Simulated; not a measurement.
# How long does CCSD(T) take for CH4F2OSi?

CH4F2OSi (SMILES OC[SiH](F)F) has 9 atoms, and is taken here as neutral and with spin multiplicity 1. A run at the CCSD(T)/def2-TZVPP level (222 basis functions) needed 75 s, on 4 threads of an Arm Neoverse V2.

Neighbour distances include: Si–F 1.59 Å, Si–C 1.87 Å, C–O 1.42 Å, Si–H 1.48 Å. Single points, run with an electronic-structure code. Each one ran with 4 threads of an Arm Neoverse V2.

| Method | Basis | Energy (hartree) | Correlation energy (hartree) | HOMO–LUMO gap (eV) | Dipole (D) | Wall time | Notes |
| --- | --- | --- | --- | --- | --- | --- | --- |
| PBE-D4 | def2-TZVPP (222 functions) | −604.72171 | – | 5.64 | 1.90 | 1.5 s | also forces |
| r²SCAN-D4 | def2-TZVPP (222 functions) | −605.02606 | – | 6.44 | 1.97 | 2.9 s | also forces |
| B3LYP-D4 | def2-TZVPP (222 functions) | −605.22651 | – | 7.64 | 2.07 | 2.4 s | also forces |
| PBE0-D4 | def2-TZVPP (222 functions) | −604.75509 | – | 8.16 | – | 1.6 s |  |
| ωB97X-V | def2-TZVPP (222 functions) | −605.04241 | – | 12.68 | – | 4.6 s |  |
| B2PLYP | def2-TZVPP (222 functions) | −604.88664 | – | – | – | 2.9 s | 9 frozen orbitals |
| MP2 | def2-QZVPP (418 functions) | −604.29725 | −1.11824 | – | – | 11 s | 9 frozen orbitals |
| CCSD(T) | def2-TZVPP (222 functions) | −604.23909 | −1.08483 | – | – | 75 s | 9 frozen orbitals |

At the same numerical settings on the same kind of machine, r²SCAN-D4/def2-TZVPP took about 1.9 times as long as PBE-D4/def2-TZVPP, and B3LYP-D4/def2-TZVPP about 1.6 times. No ratio to PBE-D4/def2-TZVPP is drawn for the other higher levels, since the runs differ in settings.

The CCSD(T)/def2-TZVPP run was launched with `dft run in.yaml --threads 4 --pin off --events-out ev --progress --plain --max-ram 10444MiB`.

Times are wall-clock times, each measured once on a shared host, where other jobs can slow it. The times of the program are those of a development build of December 2026. Unless noted, its times include a search for a lower state from other starts. The results hold for the settings shown, and need not be converged.
